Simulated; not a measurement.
# Timings for B63N63Br: PBE, HSE06 and more

The system is a supercell of composition B63N63Br. A run at the HSE06 level (127 atoms, 1×1×1 shifted k mesh) needed 89 s, on one NVIDIA H100 GPU and 4 threads of an AMD EPYC 7R13 (Zen 3), building on an earlier run. Every run below took under five minutes.

Cell: 127 atoms, edges of 9.953, 9.953 and 12.991 Å, angles of 90°, 90° and 120°, 8.78 Å³ per atom. Single points with forces, computed with an electronic-structure code. Settings: a 1×1×1 shifted k mesh; spin-polarised; total moment held. Each one ran with one NVIDIA H100 GPU and 4 threads of an AMD EPYC 7R13 (Zen 3).

| Method | Basis | Gap (eV) | Largest force (eV/Å) | Net moment (μB) | Wall time | Notes |
| --- | --- | --- | --- | --- | --- | --- |
| PBE | PAW (an earlier set), 420 eV | 0.65 | 0.019 | 1.00 | 10 s | started from an earlier run |
| r²SCAN | PAW (an earlier set), 500 eV | 1.07 | 0.215 | 1.00 | 11 s |  |
| HSE06 | PAW (an earlier set), 420 eV | 1.93 | 0.253 | 1.00 | 89 s | started from an earlier run; also populations, field gradients and analysis of states |

No ratio to PBE is drawn for r²SCAN or HSE06, since the runs differ in settings. From PBE to HSE06 the gap goes from 0.65 to 1.93 eV.

Each time is the wall time of a single run on a host shared with other jobs, which makes it rough. Other jobs may have used the GPU too. The program was a development build of December 2026, and later builds may differ in speed. With spin, its times can include a search for a lower state. Gaps lie between the cell's highest filled and lowest empty level on the k mesh. The 1×1×1 mesh is coarse, and a denser one would cost more. The results hold for the settings shown, and need not be converged.
